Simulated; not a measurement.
# CH6BLiOSi at 2 levels of theory: results, times and hardware

CH6BLiOSi has 11 atoms, and is taken here as neutral and with spin multiplicity 1. A run at the r²SCAN-D4/def2-SVP level (99 basis functions) finished in 2.6 s, on 2 threads of an Intel Xeon at 2.7 GHz. Every run below took under ten seconds.

Neighbour distances include: Si–O 1.67 Å, Si–C 1.85 Å, Li–Si 2.88 Å, B–O 1.29 Å. Single points, run with an electronic-structure code. Each one ran with 2 threads of an Intel Xeon at 2.7 GHz.

| Method | Basis | Energy (hartree) | Wall time | Notes |
| --- | --- | --- | --- | --- |
| r²SCAN-D4 | def2-SVP (99 functions) | −438.54309 | 2.6 s | no search from other starts |
| HF | STO-3G (35 functions) | −432.10984 | 0.28 s |  |

No cost ratio is given, since the runs differ in settings.

The r²SCAN-D4/def2-SVP run was launched with `dft run input.yaml --threads 2 --pin off --max-ram 4350MiB --events-out events.jsonl --progress --plain --runs-dir runs`.

Times are wall-clock times, each measured once on a host shared with other jobs, which makes it rough. The times of the program are those of a development build of December 2026. Unless noted, its times include a search for a lower state from other starts. The results hold for the settings shown, and need not be converged.
